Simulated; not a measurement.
# What PBE and r²SCAN cost for Ti2Ge

The system is a crystal of composition Ti2Ge. A run at the r²SCAN level (6 atoms, 12×12×12 k mesh) finished in 85 s, on 1 thread of an Intel Xeon Platinum 8259CL (Cascade Lake). Every run below took under five minutes.

Starting cell: 6 atoms, space group I4/mmm, edges of 7.666 Å, angles of 152.1°, 152.1° and 39.8°, 16.37 Å³ per atom. Relaxation of cell and atoms, run with an electronic-structure code. Settings: plane waves to 420 eV with PAW; a 12×12×12 k mesh; no spin polarisation. PBE took 2.6 min on 1 thread of an Intel Xeon Platinum 8259CL (Cascade Lake). Result: relaxed volume 16.35 Å³/atom, no gap.

Another cell: 6 atoms, space group I4/mmm, edges of 7.671 Å, angles of 152.2°, 152.2° and 39.8°, 16.35 Å³ per atom. Single point with forces and stress, run with an electronic-structure code. Settings: plane waves to 500 eV with PAW; a 12×12×12 k mesh; no spin polarisation. r²SCAN took 85 s on 1 thread of an Intel Xeon Platinum 8259CL (Cascade Lake). Result: no gap, pressure −1.6 GPa, largest force 0.056 eV/Å.

The r²SCAN run was launched with `dft run input.yaml --threads 1 --pin off --max-ram 2560MiB --backend cpu --events-out ev --progress --plain --runs-dir out`.

Times are wall-clock times, each measured once on a shared host, where other jobs can slow it. The program was a development build of December 2026, and later builds may differ in speed. Results belong to these settings; their convergence is not shown here.
